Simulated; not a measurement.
# CH5FGe: results and run times by method

CH5FGe has 8 atoms, and is taken here as neutral and with spin multiplicity 1. A run at the r²SCAN-D4/def2-SVP level (85 basis functions) took 1.4 s, on 1 thread of an Intel Xeon Platinum 8488C (Sapphire Rapids). Every run below took under ten seconds.

Neighbour distances: Ge–C 2.03 Å, Ge–H 1.75 Å, F–H 0.97 Å, C–H 1.09 Å. No bond of normal length joins CH4Ge and HF, which come within 1.58 Å. Single points, computed with an electronic-structure code. Each one ran with 1 thread of an Intel Xeon Platinum 8488C (Sapphire Rapids).

| Method | Basis | Energy (hartree) | Wall time | Notes |
| --- | --- | --- | --- | --- |
| r²SCAN-D4 | def2-SVP (85 functions) | −2217.46549 | 1.4 s | no search from other starts |
| HF | STO-3G (33 functions) | −2189.97609 | 0.24 s |  |

No cost ratio is given, since the runs differ in settings.

The r²SCAN-D4/def2-SVP run was launched with `dft run input.yaml --threads 1 --pin off --max-ram 2610MiB --events-out events.jsonl --progress --plain --runs-dir runs`.

Each time is the wall time of a single run on a shared host, where other jobs can slow it. The times of the program are those of a development build of December 2026. Unless noted, its times include a search for a lower state from other starts. The results hold for the settings shown, and need not be converged.
